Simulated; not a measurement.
# NaCaNb2O6F: results and run times by method

The system is a periodic cell of composition NaCaNb2O6F. A run at the r²SCAN level (22 atoms, 4×4×4 k mesh) finished in 77 s, on 1 thread of an Intel Xeon Platinum 8488C (Sapphire Rapids). Every run below took under five minutes.

Cell: 22 atoms, space group Imma, edges of 7.481 Å, angles of 120.4°, 119.6° and 90.1°, 13.46 Å³ per atom. Single points with forces, stress, populations and field gradients, run with an electronic-structure code. Settings: a 4×4×4 k mesh; no spin polarisation. Each run used 1 thread of an Intel Xeon Platinum 8488C (Sapphire Rapids).

| Method | Basis | Gap (eV) | Pressure (GPa) | Largest force (eV/Å) | Wall time |
| --- | --- | --- | --- | --- | --- |
| PBE | PAW, 420 eV | 2.89 | −3.8 | 0.309 | 41 s |
| r²SCAN | PAW, 500 eV | 3.26 | −7.5 | 0.411 | 77 s |

No cost ratio is given, since the runs differ in settings.

The r²SCAN run was launched with `dft run input.yaml --threads 1 --pin off --max-ram 2560MiB --backend cpu --events-out ev --progress --plain --runs-dir out`.

Times are wall-clock times, each measured once on a shared host, where other jobs can slow it. The times of the program are those of a development build of December 2026. Gaps are read on the k mesh, which can miss the band edges. Results belong to these settings; their convergence is not shown here.
